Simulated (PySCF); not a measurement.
# The cost of calculations on C13H10FNOS2

C13H10FNOS2 (SMILES Cc1[nH]c(=S)sc1C(=O)C=Cc1ccc(F)cc1) has 28 atoms, and is taken here as neutral and with spin multiplicity 1. An NMR calculation at the B3LYP/pcSseg-1 level (370 basis functions) needed 6.6 min in PySCF, on 1 thread of an AMD EPYC 9R14 (Zen 4). Every run below took under ten minutes.

Neighbour distances include: C–S 1.63 to 1.77 Å, C–F 1.35 Å, C–O 1.22 Å, C–N 1.36 Å. NMR calculations, computed with PySCF 2.14.0 (with in-house routines). Settings: pcSseg-1 (370 functions); density fitting. Each one ran with 1 thread of an AMD EPYC 9R14 (Zen 4).
- PBE: 6.4 min; mean C shielding 48.4 ppm, mean H shielding 25.47 ppm, HOMO–LUMO gap 1.94 eV
- B3LYP: 6.6 min; mean C shielding 43.9 ppm, mean H shielding 25.62 ppm, HOMO–LUMO gap 3.24 eV
- PBE0: 8.1 min; mean C shielding 49.9 ppm, mean H shielding 25.40 ppm, HOMO–LUMO gap 3.58 eV

No ratio to PBE is drawn for B3LYP or PBE0, because of possibly different loads on the hosts. A busy host probably lengthened the runs of PBE, B3LYP and PBE0.

Each time is the wall time of a single run on a shared host, where other jobs can slow it. Results belong to these settings; their convergence is not shown here.
